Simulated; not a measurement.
# Timings for CH3ClOSi2: LC-ωPBE and PBE0-DH

CH3ClOSi2 has 8 atoms, and is taken here as neutral and with spin multiplicity 3, which need not be its ground state. A run at the PBE0-DH/6-31G* level (88 basis functions) took 27 s, on 2 threads of an AMD EPYC 9R14 (Zen 4).

Neighbour distances include: Si–Cl 2.04 Å, Si–Si 2.67 Å, Si–C 1.92 to 1.95 Å, C–O 1.19 Å. Single point with forces, computed with an electronic-structure code. Settings: 6-31G* (88 functions); unrestricted. PBE0-DH (17 frozen orbitals) took 27 s on 2 threads of an AMD EPYC 9R14 (Zen 4). Result: energy −1153.53797 hartree.

Another geometry was used too. Neighbour distances: Si–Cl 1.69 Å, Si–C 1.97 to 2.20 Å, C–O 1.51 Å, Si–H 1.32 to 1.64 Å. The geometry need not be a minimum. Single point, computed with an electronic-structure code. Settings: 6-31G (63 functions); unrestricted. LC-ωPBE took 3.4 s on 2 threads of an AMD EPYC 9R14 (Zen 4). Result: energy −1153.37083 hartree.

The PBE0-DH/6-31G* run was launched with `dft run in.yaml --threads 2 --pin off --events-out ev --progress --plain --max-ram 4352MiB`.

Each time is the wall time of a single run on a shared host, where other jobs can slow it. The program was a development build of December 2026, and later builds may differ in speed. Unless noted, its times include a search for a lower state from other starts. Results belong to these settings; their convergence is not shown here.
